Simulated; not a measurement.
# Timings for GeH3OBr: LDA, CCSD(T) and more

GeH3OBr (SMILES [OH][GeH2][Br]) has 6 atoms, and is taken here as neutral and with spin multiplicity 1. A run at the CCSD(T)/def2-TZVPP level (169 basis functions) took 25 s, on 2 threads of an AMD EPYC 9B45 (Zen 5). Every run below took under a minute.

Neighbour distances: Ge–Br 2.31 Å, Ge–O 1.77 Å, Ge–H 1.53 Å, O–H 0.96 Å. Single points, computed with an electronic-structure code. Hardware for each run: 2 threads of an AMD EPYC 9B45 (Zen 5).

| Method | Basis | Energy (hartree) | Correlation energy (hartree) | HOMO–LUMO gap (eV) | Dipole (D) | Wall time | Notes |
| --- | --- | --- | --- | --- | --- | --- | --- |
| LDA | def2-TZVPP (169 functions) | −4721.00949 | – | 5.60 | – | 0.50 s |  |
| revPBE-D4 | def2-TZVPP (169 functions) | −4727.88860 | – | 5.80 | – | 0.75 s |  |
| B97M-V | def2-TZVPP (169 functions) | −4727.41363 | – | 6.48 | – | 3.0 s |  |
| r²SCAN-D4 | def2-TZVPP (169 functions) | −4728.22727 | – | 6.40 | 1.54 | 1.8 s | also forces |
| HSE06-D4 | def2-TZVPP (169 functions) | −4727.65024 | – | 7.21 | – | 1.3 s |  |
| PBE0-D4 | def2-TZVPP (169 functions) | −4727.64886 | – | 7.98 | – | 1.1 s |  |
| r²SCANh-D4 | def2-TZVPP (169 functions) | −4728.21415 | – | 7.19 | – | 1.8 s |  |
| B2PLYP | def2-TZVPP (169 functions) | −4727.48644 | – | – | – | 2.1 s | 19 frozen orbitals |
| MP2 | def2-QZVPP (325 functions) | −4725.97048 | −1.37539 | – | – | 7.5 s | 19 frozen orbitals |
| RPA@PBE | def2-TZVPP (169 functions) | −4725.62483 | −1.18323 | – | – | 1.9 s | 19 frozen orbitals |
| CCSD(T) | def2-TZVPP (169 functions) | −4725.31325 | −0.81362 | – | – | 25 s | 19 frozen orbitals |

With matching settings and hardware, B2PLYP/def2-TZVPP took about 0.70 times as long as B97M-V/def2-TZVPP, RPA@PBE/def2-TZVPP about 0.64 times and CCSD(T)/def2-TZVPP about 8.5 times. A ratio under one can come from fewer iterations or a quieter host. No ratio to B97M-V/def2-TZVPP is drawn for MP2/def2-QZVPP, since the runs differ in settings.

The CCSD(T)/def2-TZVPP run was launched with `dft run in.yaml --threads 2 --pin off --events-out ev --progress --plain --max-ram 4352MiB`.

Times are wall-clock times, each measured once on a host shared with other jobs, which makes it rough. The program was a development build of December 2026, and later builds may differ in speed. Unless noted, its times include a search for a lower state from other starts. Results belong to these settings; their convergence is not shown here.
